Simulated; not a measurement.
# C3H5IO at 11 levels of theory: results, times and hardware

C3H5IO (SMILES OC=CCI) has 10 atoms, and is taken here as neutral and with spin multiplicity 1. A run at the CCSD(T)/def2-TZVPP level (244 basis functions) took 81 s, on 4 threads of an AMD EPYC 9R45 (Zen 5). Every run below took under five minutes.

Neighbour distances include: C–I 2.19 Å, C–O 1.34 Å, C–C 1.33 to 1.47 Å, O–H 0.96 Å. Single points, computed with an electronic-structure code. Settings: core potential. Each run used 4 threads of an AMD EPYC 9R45 (Zen 5).

| Method | Basis | Energy (hartree) | Correlation energy (hartree) | HOMO–LUMO gap (eV) | Dipole (D) | Wall time | Notes |
| --- | --- | --- | --- | --- | --- | --- | --- |
| LDA | def2-TZVPP (244 functions) | −488.27235 | – | 3.67 | – | 0.60 s |  |
| BLYP-D4 | def2-TZVPP (244 functions) | −490.21269 | – | 3.66 | – | 0.85 s |  |
| B97M-V | def2-TZVPP (244 functions) | −490.28098 | – | 4.17 | – | 2.9 s |  |
| r²SCAN-D4 | def2-TZVPP (244 functions) | −490.32657 | – | 4.09 | 2.47 | 1.6 s | also forces |
| HSE06-D4 | def2-TZVPP (244 functions) | −490.10145 | – | 4.90 | – | 1.4 s |  |
| PBE0-D4 | def2-TZVPP (244 functions) | −490.11347 | – | 5.66 | – | 1.2 s |  |
| ωB97X-V | def2-TZVPP (244 functions) | −490.24182 | – | 9.90 | – | 3.0 s |  |
| B2PLYP | def2-TZVPP (244 functions) | −489.99276 | – | – | – | 2.5 s | 8 frozen orbitals |
| MP2 | def2-QZVPP (460 functions) | −489.55305 | −1.45253 | – | – | 9.0 s | 8 frozen orbitals |
| RPA@PBE | def2-TZVPP (244 functions) | −489.82330 | −1.78652 | – | – | 2.5 s | 8 frozen orbitals |
| CCSD(T) | def2-TZVPP (244 functions) | −489.35914 | −1.26857 | – | – | 81 s | 8 frozen orbitals |

At the same numerical settings on the same kind of machine, B2PLYP/def2-TZVPP took about 0.86 times as long as B97M-V/def2-TZVPP, RPA@PBE/def2-TZVPP about 0.86 times and CCSD(T)/def2-TZVPP about 28 times. A ratio under one can come from fewer iterations or a quieter host. No ratio to B97M-V/def2-TZVPP is drawn for MP2/def2-QZVPP, since the runs differ in settings.

The CCSD(T)/def2-TZVPP run was launched with `dft run in.yaml --threads 4 --pin off --events-out ev --progress --plain --max-ram 10444MiB`.

Each time is the wall time of a single run on a shared host, where other jobs can slow it. The times of the program are those of a development build of December 2026. Unless noted, its times include a search for a lower state from other starts. The results hold for the settings shown, and need not be converged.
